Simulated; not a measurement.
# Timings for CH2MgOSi: HF and r²SCAN

CH2MgOSi has 6 atoms, and is taken here as neutral and with spin multiplicity 1. A run at the r²SCAN-D4/def2-SVP level (74 basis functions) took 1.5 s, on 2 threads of an Arm Neoverse V1. Every run below took under ten seconds.

Neighbour distances include: Mg–Si 2.54 Å, Si–C 1.78 Å, Mg–O 1.85 Å, Mg–C 2.62 Å. Single points, run with an electronic-structure code. Hardware for each run: 2 threads of an Arm Neoverse V1.

| Method | Basis | Energy (hartree) | Wall time | Notes |
| --- | --- | --- | --- | --- |
| r²SCAN-D4 | def2-SVP (74 functions) | −603.62629 | 1.5 s | no search from other starts |
| HF | STO-3G (30 functions) | −594.97576 | 0.26 s |  |

No cost ratio is given, since the runs differ in settings.

The r²SCAN-D4/def2-SVP run was launched with `dft run input.yaml --threads 2 --pin off --max-ram 4350MiB --events-out events.jsonl --progress --plain --runs-dir runs`.

Times are wall-clock times, each measured once on a shared host, where other jobs can slow it. The program was a development build of December 2026, and later builds may differ in speed. Unless noted, its times include a search for a lower state from other starts. Results belong to these settings; their convergence is not shown here.
